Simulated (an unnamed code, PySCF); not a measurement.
# C3H6FNO at 5 levels of theory: results, times and hardware

C3H6FNO (SMILES CC(F)C(N)=O) has 12 atoms, and is taken here as neutral and with spin multiplicity 1. A run at the CCSD(T)/def2-SVP level (114 basis functions) needed 17 s in the unnamed code, on 2 threads of an Intel Xeon Platinum 8259CL (Cascade Lake).

Neighbour distances include: C–F 1.39 Å, C–O 1.21 Å, C–N 1.34 Å, C–C 1.52 to 1.53 Å. NMR calculations, computed with PySCF 2.14.0 (with in-house routines). Settings: pcSseg-1 (132 functions); density fitting. Hardware for each run: 1 thread of an Arm Neoverse V2.
- B97-D: mean C shielding 87.4 ppm, mean H shielding 28.45 ppm, HOMO–LUMO gap 5.49 eV
- PBE0 (also field gradients and fields on a grid): mean C shielding 90.7 ppm, mean H shielding 28.30 ppm, HOMO–LUMO gap 8.12 eV

Another geometry was used too. Neighbour distances include: C–F 1.40 Å, C–O 1.22 Å, C–N 1.35 Å, C–C 1.51 to 1.53 Å. Single points, run with the unnamed code. Hardware for each run: 2 threads of an Intel Xeon Platinum 8259CL (Cascade Lake).
- MP2 (def2-TZVPP, 270 functions; 6 frozen orbitals): 9.3 s; energy −347.20090 hartree, correlation energy −1.18597 hartree
- CCSD(T) (def2-SVP, 114 functions; 6 frozen orbitals): 17 s; energy −346.61420 hartree, correlation energy −1.01005 hartree

No ratio is drawn from the two times, since the runs differ in settings.

Neighbour distances include: C–F 1.39 Å, C–O 1.21 Å, C–N 1.34 Å, C–C 1.52 to 1.53 Å. Single point, run with the unnamed code. Settings: def2-SVP (114 functions); no search from other starts. r²SCAN-D4 took 2.0 s on 2 threads of an Intel Xeon Platinum 8259CL (Cascade Lake). Result: energy −347.32979 hartree.

The CCSD(T)/def2-SVP run was launched with `dft run input.yaml --threads 2 --pin off --max-ram 4350MiB --events-out events.jsonl --progress --plain --runs-dir runs`.

Times are wall-clock times, each measured once on a host shared with other jobs, which makes it rough. The unnamed code was a development build of December 2026, and later builds may differ in speed. Unless noted, its times include a search for a lower state from other starts. Results belong to these settings; their convergence is not shown here.
